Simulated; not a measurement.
# What PBE and r²SCAN cost for BePH3O5

The system is a periodic cell of composition BePH3O5. A run at the r²SCAN level (40 atoms, 3×3×4 k mesh) took 4.0 min, on 1 thread of an Arm Neoverse V1.

Cell: 40 atoms, space group Pna2_1, edges of 8.705, 8.948 and 5.169 Å, angles of 90°, 10.07 Å³ per atom. Single points with forces, stress, populations and field gradients, computed with an electronic-structure code. Settings: a 3×3×4 k mesh; no spin polarisation. Hardware for each run: 1 thread of an Arm Neoverse V1.
- PBE (plane waves to 420 eV with PAW): 2.2 min; gap 5.26 eV, pressure 0.3 GPa, largest force 0.248 eV/Å
- r²SCAN (plane waves to 500 eV with PAW): 4.0 min; gap 5.81 eV, pressure −4.1 GPa, largest force 0.629 eV/Å

No ratio is drawn from the two times, since the runs differ in settings.

The r²SCAN run was launched with `dft run input.yaml --threads 1 --pin off --max-ram 2560MiB --backend cpu --events-out ev --progress --plain --runs-dir out`.

Times are wall-clock times, each measured once on a host shared with other jobs, which makes it rough. The program was a development build of December 2026, and later builds may differ in speed. Gaps are read on the k mesh, which can miss the band edges. The results hold for the settings shown, and need not be converged.
